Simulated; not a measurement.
# C2H6AlBr: results and run times by method

C2H6AlBr (SMILES [CH2]1C[Br+][AlH2-]1) has 10 atoms, and is taken here as neutral and with spin multiplicity 1. A run at the r²SCAN-D4/def2-SVP level (108 basis functions) took 2.5 s, on 2 threads of an Arm Neoverse V1. Every run below took under ten seconds.

Neighbour distances include: Al–Br 2.55 Å, C–Br 2.02 Å, Al–C 2.04 Å, C–C 1.52 Å. Single points, computed with an electronic-structure code. Hardware for each run: 2 threads of an Arm Neoverse V1.
- r²SCAN-D4 (def2-SVP, 108 functions; no search from other starts): 2.5 s; energy −2895.85882 hartree
- HF (STO-3G, 43 functions): 0.22 s; energy −2861.99568 hartree

No ratio is drawn from the two times, since the runs differ in settings.

The r²SCAN-D4/def2-SVP run was launched with `dft run input.yaml --threads 2 --pin off --max-ram 4350MiB --events-out events.jsonl --progress --plain --runs-dir runs`.

Each time is the wall time of a single run on a host shared with other jobs, which makes it rough. The times of the program are those of a development build of December 2026. Unless noted, its times include a search for a lower state from other starts. The results hold for the settings shown, and need not be converged.
